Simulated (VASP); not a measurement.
# Timings for HoF3: PBE and r²SCAN

The system is a crystal of composition HoF3. A run at the r²SCAN+U level (4 atoms, 4×4×4 k mesh) finished in 4.0 min in VASP, with 1 MPI rank on an AMD EPYC 9R45 (Zen 5).

Cell: 4 atoms, space group Pm-3m, edges of 4.492 Å, angles of 90°, 22.65 Å³ per atom. Single points with populations, run with VASP 6.6.1. Settings: plane waves to 520 eV with PAW (F, Ho); a 4×4×4 k mesh; spin-polarised.

| Method | Gap (eV) | Pressure (GPa) | Net moment (μB) | Wall time | Hardware | Notes |
| --- | --- | --- | --- | --- | --- | --- |
| PBE+U | none | −4.5 | 4.00 | 70 s | 1 MPI rank, Intel Xeon 6975P-C (Granite Rapids) | U = 2 eV on Ho |
| r²SCAN+U | none | −6.2 | 4.00 | 4.0 min | 1 MPI rank, AMD EPYC 9R45 (Zen 5) | U = 7 eV on Ho |

No cost ratio is given, since the runs differ in hardware and settings.

The r²SCAN+U run was launched with `mpirun -np 1 vasp_std > vasp.out`.

Each time is the wall time of a single run on a host shared with other jobs, which makes it rough. Some runs may not have reached the lowest state. Results belong to these settings; their convergence is not shown here.
